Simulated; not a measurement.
Timings for AlSiN: PBE, CCSD(T) and more

AlSiN has 3 atoms, and is taken here as neutral and with spin multiplicity 1. A run at the CCSD(T)/def2-QZVPP level (197 basis functions) needed 36 s, on 1 thread of an Arm Neoverse V2. Every run below took under a minute.

Neighbour distances: Al–Si 2.63 Å, Si–N 1.57 Å. Single points, run with an electronic-structure code.

Method    Basis                       Energy (hartree)  Correlation energy (hartree)  Wall time  Hardware                                            Notes
BLYP      cc-pVDZ (50 functions)      −586.56943        –                             4.0 s      1 thread, AMD EPYC 7R13 (Zen 3)                     unrestricted
PBE       cc-pVDZ (50 functions)      −586.22260        –                             2.7 s      1 thread, AMD EPYC 7R13 (Zen 3)                     unrestricted
r²SCAN    cc-pVDZ (50 functions)      −586.46809        –                             7.0 s      1 thread, AMD EPYC 7R13 (Zen 3)                     unrestricted
HF        cc-pVDZ (50 functions)      −585.19507        –                             2.9 s      1 thread, AMD EPYC 7R13 (Zen 3)                     unrestricted
B3LYP     cc-pVDZ (50 functions)      −586.59411        –                             2.1 s      1 thread, AMD EPYC 7R13 (Zen 3)                     unrestricted
PBE0      cc-pVDZ (50 functions)      −586.25123        –                             2.5 s      1 thread, AMD EPYC 7R13 (Zen 3)                     unrestricted
ωB97M-V   cc-pVDZ (50 functions)      −586.51041        –                             8.0 s      1 thread, AMD EPYC 7R13 (Zen 3)                     unrestricted
B2PLYP    cc-pVDZ (50 functions)      −586.26076        –                             9.0 s      1 thread, AMD EPYC 7R13 (Zen 3)                     11 frozen orbitals; unrestricted
RPA@PBE   cc-pVDZ (50 functions)      −585.65010        −0.52628                      5.5 s      1 thread, AMD EPYC 7R13 (Zen 3)                     11 frozen orbitals; unrestricted
CCSD(T)   cc-pVDZ (50 functions)      −585.52039        −0.36250                      4.3 s      1 thread, AMD EPYC 7R13 (Zen 3)                     11 frozen orbitals
CCSD(T)   def2-QZVPP (197 functions)  −585.64746        −0.44229                      36 s       1 thread, Arm Neoverse V2                           11 frozen orbitals
CCSDT(Q)  cc-pVDZ (50 functions)      −585.52510        −0.36720                      13 s       1 thread, AMD EPYC 7R13 (Zen 3)                     11 frozen orbitals
CCSDTQ    cc-pVDZ (50 functions)      −585.52391        −0.36600                      32 s       1 × NVIDIA H100 + 2 threads, AMD EPYC 7R13 (Zen 3)  11 frozen orbitals

On like hardware and at like settings, CCSDT(Q)/cc-pVDZ took about 2.9 times as long as CCSD(T)/cc-pVDZ. No ratio to CCSD(T)/cc-pVDZ is drawn for CCSDTQ/cc-pVDZ, since the runs differ in hardware. ⟨S²⟩ of the unrestricted determinant reaches 1.27, against 0.00 for a pure spin state. CCSDTQ/cc-pVDZ lies 3.52 millihartree below CCSD(T)/cc-pVDZ.

The CCSD(T)/def2-QZVPP run was launched with:
    dft run in.yaml --threads 1 --pin off --events-out ev --progress --plain --max-ram 2393MiB

Each time is the wall time of a single run on a shared host, where other jobs can slow it. Other jobs may have used the GPU too. The program was a development build of December 2026, and later builds may differ in speed. Unless noted, its times include a search for a lower state from other starts. The results hold for the settings shown, and need not be converged.
